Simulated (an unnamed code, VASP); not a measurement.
# What r²SCAN cost for GaAl2Bi3

The system is a crystal of composition GaAl2Bi3. A relaxation of cell and atoms at the r²SCAN level (12 atoms, 6×6×2 k mesh) took 9.6 min in the unnamed code, on 2 threads of an Arm Neoverse V2.

Starting cell: 12 atoms, space group Cm, edges of 7.416, 7.416 and 9.244 Å, angles of 104.3°, 104.3° and 30.5°, 20.81 Å³ per atom. Relaxation of cell and atoms, computed with the unnamed code. Settings: plane waves to 500 eV with PAW; a 6×6×2 k mesh; no spin polarisation. r²SCAN took 9.6 min on 2 threads of an Arm Neoverse V2. Result: relaxed volume 32.14 Å³/atom, no gap.

Another cell: 12 atoms, space group Cm, edges of 8.587, 8.587 and 10.657 Å, angles of 105.3°, 105.3° and 30.2°, 31.71 Å³ per atom. Single point with forces and stress, computed with VASP 6.6.1. Settings: plane waves to 500 eV with PAW (Al, Bi_d, Ga_d); a 6×6×2 k mesh; no spin polarisation; PBEsol. Result: pressure 0.2 GPa, largest force 0.009 eV/Å.

The r²SCAN run was launched with `dft run input.yaml --threads 2 --pin off --max-ram 5120MiB --backend cpu --events-out ev --progress --plain --runs-dir out`.

Times are wall-clock times, each measured once on a host shared with other jobs, which makes it rough. The times of the unnamed code are those of a development build of December 2026. The results hold for the settings shown, and need not be converged.
